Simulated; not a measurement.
# The cost of calculations on Au13P2H6

Au13P2H6 has 21 atoms, and is taken here with a charge of +1 and with spin multiplicity 3, which need not be its ground state. A run at the PBE0-D4/def2-TZVP level (630 basis functions) took 58 s, on one NVIDIA H100 GPU and 2 threads of an AMD EPYC 7R13 (Zen 3). Every run below took under a minute.

Neighbour distances: Au–Au 2.66 to 3.20 Å, Au–P 2.31 Å, P–H 1.42 Å. Single points, run with an electronic-structure code. Settings: def2-TZVP (630 functions); unrestricted; no search from other starts; density fitting; core potential. Hardware for each run: one NVIDIA H100 GPU and 2 threads of an AMD EPYC 7R13 (Zen 3).
- PBE-D4 (started from an earlier run): 43 s; energy −2451.53868 hartree
- PBE0-D4: 58 s; energy −2450.94561 hartree

No ratio is drawn from the two times, since the runs differ in settings.

The PBE0-D4 run was launched with `dft run in.yaml --threads 2 --pin off --events-out ev --progress --plain --max-ram 32768MiB --backend cuda --devices 0, --max-vram 18GiB`.

Each time is the wall time of a single run on a shared host, where other jobs can slow it. Other jobs may have used the GPU too. The times of the program are those of a development build of December 2026. The results hold for the settings shown, and need not be converged.
